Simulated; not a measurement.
# What PBE and r²SCAN cost for In3AlP4

The system is a periodic cell of composition In3AlP4. A run at the r²SCAN level (64 atoms, 1×1×1 shifted k mesh) took 45 s, on 7 threads of an Arm Neoverse V2. Every run below took under a minute.

Cell: 64 atoms, space group P1, edges of 11.552 Å, angles of 90°, 24.09 Å³ per atom. Single points with forces, populations and analysis of states, run with an electronic-structure code. Settings: a 1×1×1 shifted k mesh; no spin polarisation. Each one ran with 7 threads of an Arm Neoverse V2.
- PBE (plane waves to 420 eV with PAW): 21 s; gap 1.99 eV, largest force 3.909 eV/Å
- r²SCAN (plane waves to 500 eV with PAW): 45 s; gap 2.35 eV, largest force 3.976 eV/Å

No cost ratio is given, since the runs differ in settings. The forces show that the atoms are well away from equilibrium.

The r²SCAN run was launched with `dft run in.yaml --threads 7 --pin off --max-ram 13300MiB --runs-dir r --events-out ev --progress --plain`.

Each time is the wall time of a single run on a shared host, where other jobs can slow it. The times of the program are those of a development build of December 2026. Gaps are read on the k mesh, which can miss the band edges. The results hold for the settings shown, and need not be converged.
